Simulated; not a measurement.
# How long does CCSD(T) take for CH8F2N2Si2?

CH8F2N2Si2 (SMILES N[SiH](F)C[SiH](N)F) has 15 atoms, and is taken here as neutral and with spin multiplicity 1. A run at the CCSD(T)/def2-TZVPP level (351 basis functions) took 50 s, on one NVIDIA H100 GPU and 2 threads of an AMD EPYC 7R13 (Zen 3). Every run below took under a minute.

Neighbour distances include: Si–F 1.61 to 1.62 Å, Si–N 1.70 to 1.71 Å, Si–C 1.85 to 1.86 Å, Si–H 1.48 Å. Single points, run with an electronic-structure code. Each one ran with one NVIDIA H100 GPU and 2 threads of an AMD EPYC 7R13 (Zen 3).

| Method | Basis | Energy (hartree) | Correlation energy (hartree) | HOMO–LUMO gap (eV) | Dipole (D) | Wall time | Notes |
| --- | --- | --- | --- | --- | --- | --- | --- |
| PBE-D4 | def2-TZVPP (351 functions) | −930.83402 | – | 6.24 | 2.02 | 33 s | also forces |
| r²SCAN-D4 | def2-TZVPP (351 functions) | −931.29735 | – | 7.15 | 2.03 | 55 s | also forces |
| B3LYP-D4 | def2-TZVPP (351 functions) | −931.57867 | – | 7.99 | 2.06 | 33 s | also forces |
| PBE0-D4 | def2-TZVPP (351 functions) | −930.90830 | – | 8.55 | – | 37 s |  |
| ωB97X-V | def2-TZVPP (351 functions) | −931.30822 | – | 12.93 | – | 21 s |  |
| B2PLYP | def2-TZVPP (351 functions) | −931.04439 | – | – | – | 55 s | 15 frozen orbitals |
| MP2 | def2-QZVPP (665 functions) | −930.08051 | −1.45335 | – | – | 36 s | 15 frozen orbitals |
| CCSD(T) | def2-TZVPP (351 functions) | −930.02638 | −1.43495 | – | – | 50 s | 15 frozen orbitals |

No ratio to PBE-D4/def2-TZVPP is drawn for the higher levels, because of different settings or a GPU on a shared host.

The CCSD(T)/def2-TZVPP run was launched with `dft run in.yaml --threads 2 --pin off --events-out ev --progress --plain --max-ram 32768MiB --backend cuda --devices 0, --max-vram 18GiB`.

Each time is the wall time of a single run on a shared host, where other jobs can slow it. Other jobs may have used the GPU too. The times of the program are those of a development build of December 2026. Unless noted, its times include a search for a lower state from other starts. The results hold for the settings shown, and need not be converged.
